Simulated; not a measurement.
# The cost of calculations on C4H9FO2

C4H9FO2 (SMILES COC(F)CCO) has 16 atoms, and is taken here as neutral and with spin multiplicity 1. A run at the r²SCAN-D4/def2-SVP level (143 basis functions) needed 2.0 s, on 4 threads of an Arm Neoverse V1.

Neighbour distances include: C–F 1.39 Å, C–O 1.37 to 1.42 Å, C–C 1.52 to 1.53 Å, O–H 0.96 Å. Single points, run with an electronic-structure code. Hardware for each run: 4 threads of an Arm Neoverse V1.
- r²SCAN-D4 (def2-SVP, 143 functions; no search from other starts): 2.0 s; energy −407.59405 hartree
- HF (STO-3G, 44 functions): 0.20 s; energy −400.57713 hartree

No ratio is drawn from the two times, since the runs differ in settings.

The r²SCAN-D4/def2-SVP run was launched with `dft run input.yaml --threads 4 --pin off --max-ram 7830MiB --events-out events.jsonl --progress --plain --runs-dir runs`.

Times are wall-clock times, each measured once on a shared host, where other jobs can slow it. The program was a development build of December 2026, and later builds may differ in speed. Unless noted, its times include a search for a lower state from other starts. Results belong to these settings; their convergence is not shown here.
